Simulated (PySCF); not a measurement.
What OLYP and PBE0 cost for C6H8S

C6H8S (SMILES C#CC1CCSC1) has 15 atoms, and is taken here as neutral and with spin multiplicity 1. A TDDFT calculation at the PBE0/def2-SVPD level (211 basis functions) finished in 50 s in PySCF, on 1 thread of an Arm Neoverse N1.

Neighbour distances: C–S 1.83 Å, C–C 1.20 to 1.53 Å, C–H 1.05 to 1.10 Å. TDDFT calculations with polarisability, computed with PySCF 2.14.0 (with in-house routines). Settings: def2-SVPD (211 functions); density fitting. Each one ran with 1 thread of an Arm Neoverse N1.

Method  Lowest singlet excitation (eV)  HOMO–LUMO gap (eV)  Wall time  Notes
OLYP    4.59                            4.48                53 s       3 singlets and 2 triplets; Tamm–Dancoff
PBE0    5.09                            6.65                50 s       6 singlets and 2 triplets

No cost ratio is given, since the runs differ in settings.

Each time is the wall time of a single run on a host shared with other jobs, which makes it rough. The results hold for the settings shown, and need not be converged.
